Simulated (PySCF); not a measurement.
# C6H12S at 2 levels of theory: results, times and hardware

C6H12S (SMILES C=CSC(C)(C)C) has 19 atoms, and is taken here as neutral and with spin multiplicity 1. A TDDFT calculation at the PBE0/def2-SVPD level (243 basis functions) finished in 70 s in PySCF, on 1 thread of an Arm Neoverse V1. Every run below took under five minutes.

Neighbour distances: C–S 1.75 to 1.86 Å, C–C 1.32 to 1.53 Å, C–H 1.08 to 1.09 Å. TDDFT calculations with polarisability, computed with PySCF 2.14.0 (with in-house routines). Settings: def2-SVPD (243 functions); density fitting. Hardware for each run: 1 thread of an Arm Neoverse V1.

| Method | Lowest singlet excitation (eV) | HOMO–LUMO gap (eV) | Wall time | Notes |
| --- | --- | --- | --- | --- |
| LDA | 4.83 | 4.11 | 39 s | 1 singlet and 5 triplets |
| PBE0 | 5.22 | 6.20 | 70 s | 6 singlets and 2 triplets; also fields on a grid |

No ratio is drawn from the two times, since the runs differ in settings.

Times are wall-clock times, each measured once on a shared host, where other jobs can slow it. The results hold for the settings shown, and need not be converged.
